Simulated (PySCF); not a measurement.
# DyH2O2: results and run times by method

DyH2O2 has 5 atoms, and is taken here with a charge of +2 and with spin multiplicity 1. A run at the r²SCAN level (68 basis functions) finished in 3.5 s in PySCF, on 2 threads of an Arm Neoverse V1, building on an earlier run. Every run below took under ten seconds.

Neighbour distances: Dy–O 1.85 Å, O–H 0.99 Å. Single points with forces, computed with PySCF 2.14.0. Settings: Dy lcecp-2-SVP with ECP54, O def2-SVP, H def2-SVP (68 functions); density fitting; 8 f electrons in the core, outside the multiplicity; started from an earlier run. Each one ran with 2 threads of an Arm Neoverse V1.
- PBE: 3.0 s; energy −194.79198 hartree, HOMO–LUMO gap 4.25 eV
- r²SCAN: 3.5 s; energy −194.87198 hartree, HOMO–LUMO gap 4.98 eV

No ratio is drawn from the two times, because of a start from an earlier run.

The r²SCAN run was launched with `OMP_NUM_THREADS=2 python run.py`.

Each time is the wall time of a single run on a host shared with other jobs, which makes it rough. Results belong to these settings; their convergence is not shown here.
